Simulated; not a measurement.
# How long does CCSD(T) take for C3H7FO2S2?

C3H7FO2S2 (SMILES CS(=O)(=O)CSCF) has 15 atoms, and is taken here as neutral and with spin multiplicity 1. A run at the CCSD(T)/def2-SVP level (155 basis functions) finished in 56 s, on 4 threads of an Arm Neoverse V1. Every run below took under a minute.

Neighbour distances: S–O 1.48 to 1.49 Å, C–S 1.81 to 1.84 Å, C–F 1.38 Å, C–H 1.11 Å. Single points, run with an electronic-structure code. Each one ran with 4 threads of an Arm Neoverse V1.
- MP2 (def2-TZVPP, 368 functions; 16 frozen orbitals): 13 s; energy −1163.63880 hartree, correlation energy −1.61260 hartree
- CCSD(T) (def2-SVP, 155 functions; 16 frozen orbitals): 56 s; energy −1162.60234 hartree, correlation energy −1.35578 hartree

No ratio is drawn from the two times, since the runs differ in settings.

Another geometry was used too. Neighbour distances: S–O 1.43 to 1.44 Å, C–S 1.80 to 1.84 Å, C–F 1.36 Å, C–H 1.08 to 1.09 Å. Single point, run with an electronic-structure code. Settings: def2-SVP (155 functions); no search from other starts. r²SCAN-D4 took 2.6 s on 4 threads of an Arm Neoverse V1. Result: energy −1164.36114 hartree.

The CCSD(T)/def2-SVP run was launched with `dft run input.yaml --threads 4 --pin off --max-ram 7830MiB --events-out events.jsonl --progress --plain --runs-dir runs`.

Each time is the wall time of a single run on a host shared with other jobs, which makes it rough. The times of the program are those of a development build of December 2026. Unless noted, its times include a search for a lower state from other starts. The results hold for the settings shown, and need not be converged.
